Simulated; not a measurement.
# The cost of calculations on CH6BNaOSi

CH6BNaOSi (SMILES C[B]([Na])O[SiH3]) has 11 atoms, and is taken here as neutral and with spin multiplicity 1. A run at the r²SCAN-D4/def2-SVP level (105 basis functions) finished in 2.6 s, on 2 threads of an Arm Neoverse V1. Every run below took under ten seconds.

Neighbour distances include: Si–O 1.60 Å, Na–B 2.31 Å, B–O 1.36 Å, B–C 1.61 Å. Single points, computed with an electronic-structure code. Hardware for each run: 2 threads of an Arm Neoverse V1.
- r²SCAN-D4 (def2-SVP, 105 functions; no search from other starts): 2.6 s; energy −593.19601 hartree
- HF (STO-3G, 39 functions): 0.18 s; energy −584.55080 hartree

No cost ratio is given, since the runs differ in settings.

The r²SCAN-D4/def2-SVP run was launched with `dft run input.yaml --threads 2 --pin off --max-ram 4350MiB --events-out events.jsonl --progress --plain --runs-dir runs`.

Each time is the wall time of a single run on a shared host, where other jobs can slow it. The times of the program are those of a development build of December 2026. Unless noted, its times include a search for a lower state from other starts. Results belong to these settings; their convergence is not shown here.
